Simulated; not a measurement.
# C28H26F4O3S at 2 levels of theory: results, times and hardware

C28H26F4O3S has 62 atoms, and is taken here as neutral and with spin multiplicity 3, which need not be its ground state. A run at the PBE0-D4/def2-SVP level (638 basis functions) took 18 s, on one NVIDIA H100 GPU and 2 threads of an AMD EPYC 7R13 (Zen 3). Every run below took under a minute.

Neighbour distances include: S–O 1.47 to 1.65 Å, C–S 1.91 Å, C–F 1.35 to 1.38 Å, C–O 1.48 Å. Single points, computed with an electronic-structure code. Settings: def2-SVP (638 functions); unrestricted; no search from other starts; density fitting. Hardware for each run: one NVIDIA H100 GPU and 2 threads of an AMD EPYC 7R13 (Zen 3).

| Method | Energy (hartree) | Wall time | Notes |
| --- | --- | --- | --- |
| PBE-D4 | −2102.21843 | 22 s | started from an earlier run |
| PBE0-D4 | −2102.33831 | 18 s |  |

No ratio is drawn from the two times, since the runs differ in settings. A busy host probably lengthened the run of PBE-D4.

The PBE0-D4 run was launched with `dft run in.yaml --threads 2 --pin off --events-out ev --progress --plain --max-ram 32768MiB --backend cuda --devices 0, --max-vram 18GiB`.

Each time is the wall time of a single run on a host shared with other jobs, which makes it rough. Other jobs may have used the GPU too. The times of the program are those of a development build of December 2026. Results belong to these settings; their convergence is not shown here.
